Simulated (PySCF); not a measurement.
# How long does PBE0 take for C3H9NRb?

C3H9NRb has 14 atoms, and is taken here with a charge of +1 and with spin multiplicity 1. A run at the PBE0-D3(BJ)/def2-TZVP level (211 basis functions) finished in 19 s in PySCF, on 1 thread of an Arm Neoverse N1.

Neighbour distances: Rb–N 2.91 Å, Rb–C 3.64 to 3.65 Å, C–N 1.46 Å, C–H 1.10 to 1.11 Å. Single points, run with PySCF 2.14.0 (with in-house routines). Settings: def2-TZVP (211 functions); density fitting; core potential. Hardware for each run: 1 thread of an Arm Neoverse N1.

| Method | Energy (hartree) | HOMO–LUMO gap (eV) | Wall time |
| --- | --- | --- | --- |
| BLYP-D3(BJ) | −198.37979 | 3.71 | 31 s |
| M06-L | −198.46830 | 4.69 | 58 s |
| BHandHLYP | −198.33178 | 7.50 | 18 s |
| CAM-B3LYP-D3(BJ) | −198.37591 | 7.72 | 22 s |
| PBE0-D3(BJ) | −198.28105 | 5.84 | 19 s |

At the same numerical settings on the same kind of machine, PBE0-D3(BJ) took about 0.60 times as long as BLYP-D3(BJ). A ratio under one can come from fewer iterations or a quieter host. No ratio to BLYP-D3(BJ) is drawn for M06-L, since the runs differ in settings.

Times are wall-clock times, each measured once on a shared host, where other jobs can slow it. The results hold for the settings shown, and need not be converged.
